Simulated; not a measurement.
# BSi2H7: results and run times by method

BSi2H7 has 10 atoms, and is taken here with a charge of +1 and with spin multiplicity 2. A run at the CCSD(T)/def2-TZVPP level (213 basis functions) needed 8.6 min, on 2 threads of an Intel Xeon Platinum 8375C (Ice Lake). Every run below took under ten minutes.

Neighbour distances: B–Si 2.01 Å, Si–H 1.49 to 1.50 Å, B–H 1.20 Å. Single points, run with an electronic-structure code. Settings: unrestricted. Each one ran with 2 threads of an Intel Xeon Platinum 8375C (Ice Lake).

| Method | Basis | Energy (hartree) | Correlation energy (hartree) | Wall time | Notes |
| --- | --- | --- | --- | --- | --- |
| PBE-D4 | def2-TZVPP (213 functions) | −607.29372 | – | 11 s |  |
| r²SCAN-D4 | def2-TZVPP (213 functions) | −607.57084 | – | 16 s |  |
| B3LYP-D4 | def2-TZVPP (213 functions) | −607.71048 | – | 8.5 s |  |
| PBE0-D4 | def2-TZVPP (213 functions) | −607.35866 | – | 9.0 s |  |
| ωB97M-V | def2-TZVPP (213 functions) | −607.55390 | – | 19 s |  |
| B2PLYP | def2-TZVPP (213 functions) | −607.36188 | – | 12 s | 11 frozen orbitals |
| MP2 | def2-QZVPP (407 functions) | −606.62767 | −0.34809 | 37 s | 11 frozen orbitals |
| CCSD(T) | def2-TZVPP (213 functions) | −606.66459 | −0.40477 | 8.6 min | 11 frozen orbitals |

No ratio to PBE-D4/def2-TZVPP is drawn for the higher levels, because of different settings or searches for a lower state.

The CCSD(T)/def2-TZVPP run was launched with `dft run in.yaml --threads 2 --pin off --events-out ev --progress --plain --max-ram 4352MiB`.

Each time is the wall time of a single run on a shared host, where other jobs can slow it. The program was a development build of December 2026, and later builds may differ in speed. Unless noted, its times include a search for a lower state from other starts. The results hold for the settings shown, and need not be converged.
